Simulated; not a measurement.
# Ge6Si: results and run times by method

Ge6Si has 7 atoms, and is taken here with a charge of −1 and with spin multiplicity 2. A run at the PBE0-D4/def2-SVP level (210 basis functions) finished in 19 s, on 4 threads of an Intel Xeon Platinum 8175M (Skylake). Every run below took under a minute.

Neighbour distances: Ge–Ge 2.67 to 2.74 Å, Ge–Si 2.57 to 2.73 Å. Single points, run with an electronic-structure code. Settings: def2-SVP (210 functions); unrestricted; no search from other starts. Each one ran with 4 threads of an Intel Xeon Platinum 8175M (Skylake).
- PBE-D4 (started from an earlier run): 7.0 s; energy −12748.11313 hartree
- revPBE-D4 (started from an earlier run): 7.5 s; energy −12749.12757 hartree
- PBE0-D4: 19 s; energy −12748.42510 hartree

No ratio to PBE-D4 is drawn for PBE0-D4, since the runs differ in settings. The highest filled level lies above zero in at least one run, where the extra charge is then held only by the finite basis.

The PBE0-D4 run was launched with `dft run in.yaml --threads 4 --pin off --events-out ev --progress --plain --max-ram 4787MiB`.

Each time is the wall time of a single run on a host shared with other jobs, which makes it rough. The times of the program are those of a development build of December 2026. Results belong to these settings; their convergence is not shown here.
